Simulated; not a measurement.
# What PBE and CCSD(T) cost for Sn3H2

Sn3H2 has 5 atoms, and is taken here as neutral and with spin multiplicity 1. A run at the CCSD(T)/def2-TZVPP level (178 basis functions) finished in 2.4 min, on 4 threads of an Arm Neoverse N1, building on an earlier run. Every run below took under five minutes.

Neighbour distances: Sn–Sn 2.70 to 3.01 Å, Sn–H 1.75 to 2.09 Å. Single points, computed with an electronic-structure code. Settings: no search from other starts; core potential; started from an earlier run. Each one ran with 4 threads of an Arm Neoverse N1.
- LDA (def2-TZVP, 162 functions): 1.4 s; energy −643.12943 hartree, HOMO–LUMO gap 1.87 eV
- PBE-D4 (def2-TZVP, 162 functions; also forces): 2.8 s; energy −644.14051 hartree, HOMO–LUMO gap 1.91 eV, dipole 0.53 D
- r²SCAN-D4 (def2-TZVP, 162 functions): 5.5 s; energy −644.37411 hartree, HOMO–LUMO gap 2.13 eV
- HSE06-D4 (def2-TZVP, 162 functions): 4.2 s; energy −644.15038 hartree, HOMO–LUMO gap 2.53 eV
- PBE0-D4 (def2-TZVP, 162 functions): 4.2 s; energy −644.15407 hartree, HOMO–LUMO gap 3.24 eV
- CCSD(T) (def2-TZVPP, 178 functions; 12 frozen orbitals): 2.4 min; energy −642.19318 hartree, correlation energy −0.97746 hartree

No ratio to PBE-D4/def2-TZVP is drawn for the higher levels, since the runs differ in settings.

The CCSD(T)/def2-TZVPP run was launched with `dft run in.yaml --threads 4 --pin off --events-out ev --progress --plain --max-ram 8704MiB`.

Each time is the wall time of a single run on a shared host, where other jobs can slow it. The times of the program are those of a development build of December 2026. The results hold for the settings shown, and need not be converged.
